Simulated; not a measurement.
# Timings for MgSiH3S: r²SCAN, CCSD(T) and more

MgSiH3S has 6 atoms, and is taken here with a charge of +1 and with spin multiplicity 1. A run at the CCSD(T)/def2-TZVPP level (158 basis functions) finished in 71 s, on 1 thread of an Intel Xeon at 2.5 GHz (Skylake/Cascade Lake). Every run below took under five minutes.

Neighbour distances: Si–S 2.12 Å, Mg–Si 2.68 Å, S–H 1.36 Å, Si–H 1.49 Å. Single points, run with an electronic-structure code. Each run used 1 thread of an Intel Xeon at 2.5 GHz (Skylake/Cascade Lake).

| Method | Basis | Energy (hartree) | Correlation energy (hartree) | HOMO–LUMO gap (eV) | Wall time | Notes |
| --- | --- | --- | --- | --- | --- | --- |
| PBE0 | def2-TZVPD (151 functions) | −888.97757 | – | 3.41 | 10 s | also forces |
| CCSD(T) | def2-TZVPP (158 functions) | −888.16199 | −0.54295 | – | 71 s | 11 frozen orbitals |

No ratio is drawn from the two times, since the runs differ in settings.

Another geometry was used too. Neighbour distances: Si–S 2.15 Å, Mg–Si 2.50 Å, S–H 1.33 Å, Si–H 1.49 Å. Single point, computed with an electronic-structure code. Settings: def2-SVP (69 functions); no search from other starts. r²SCAN-D4 took 4.2 s on 1 thread of an Intel Xeon at 2.5 GHz (Skylake/Cascade Lake). Result: energy −888.94712 hartree.

The CCSD(T)/def2-TZVPP run was launched with `dft run input.yaml --threads 1 --pin off --max-ram 2610MiB --events-out events.jsonl --progress --plain --runs-dir runs`.

Times are wall-clock times, each measured once on a host shared with other jobs, which makes it rough. The program was a development build of December 2026, and later builds may differ in speed. Unless noted, its times include a search for a lower state from other starts. The results hold for the settings shown, and need not be converged.
